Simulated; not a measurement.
# How long does r²SCAN take for LiBe4?

The system is a crystal of composition LiBe4. A run at the r²SCAN level (5 atoms, 18×18×18 k mesh) finished in 36 s, on 1 thread of an Arm Neoverse V1. Every run below took under five minutes.

Starting cell: 5 atoms, space group I4/mmm, edges of 7.353 Å, angles of 160.3°, 160.3° and 28°, 9.01 Å³ per atom. Relaxation of cell and atoms, run with an electronic-structure code. Settings: plane waves to 420 eV with PAW; an 18×18×18 k mesh; no spin polarisation. PBE took 76 s on 1 thread of an Arm Neoverse V1. Result: relaxed volume 9.04 Å³/atom, no gap.

Another cell: 5 atoms, space group I4/mmm, edges of 7.436 Å, angles of 160.6°, 160.6° and 27.5°, 9.04 Å³ per atom. Single point with forces and stress, run with an electronic-structure code. Settings: plane waves to 500 eV with PAW; an 18×18×18 k mesh; no spin polarisation. r²SCAN took 36 s on 1 thread of an Arm Neoverse V1. Result: no gap, pressure 0.3 GPa, largest force 0.041 eV/Å.

The r²SCAN run was launched with `dft run input.yaml --threads 1 --pin off --max-ram 2560MiB --backend cpu --events-out ev --progress --plain --runs-dir out`.

Times are wall-clock times, each measured once on a shared host, where other jobs can slow it. The times of the program are those of a development build of December 2026. Results belong to these settings; their convergence is not shown here.
